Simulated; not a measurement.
# C5H7NO2Ru: results and run times by method

C5H7NO2Ru has 16 atoms, and is taken here as neutral and with spin multiplicity 1. A geometry optimisation at the PBE0/def2-tzvp level (330 basis functions) took 3.0 min, on 4 threads of an AMD EPYC 7R13 (Zen 3). Every run below took under five minutes.

Neighbour distances at the start include: Ru–N 1.96 Å, Ru–C 1.84 to 2.28 Å, C–O 1.16 to 1.17 Å, C–C 1.41 to 1.43 Å. Geometry optimisation, computed with an electronic-structure code. Settings: def2-tzvp (330 functions); core potential. PBE0 took 3.0 min on 4 threads of an AMD EPYC 7R13 (Zen 3). Result: energy −494.60447 hartree, dipole 2.29 D.

Neighbour distances at the start include: Ru–N 2.00 Å, Ru–C 1.87 to 2.24 Å, C–O 1.13 to 1.14 Å, C–C 1.40 Å. Geometry optimisation, computed with an electronic-structure code. Settings: def2-tzvp (330 functions); core potential. PBE took 2.8 min on 4 threads of an AMD EPYC 7R13 (Zen 3). Result: energy −494.66614 hartree, dipole 2.68 D.

The PBE0 run was launched with `dft run input.yaml --threads 4 --pin off --max-ram 6144MiB --backend cpu --events-out ev --progress --plain --runs-dir out`.

Each time is the wall time of a single run on a shared host, where other jobs can slow it. The program was a development build of December 2026, and later builds may differ in speed. Unless noted, its times include a search for a lower state from other starts. The results hold for the settings shown, and need not be converged.
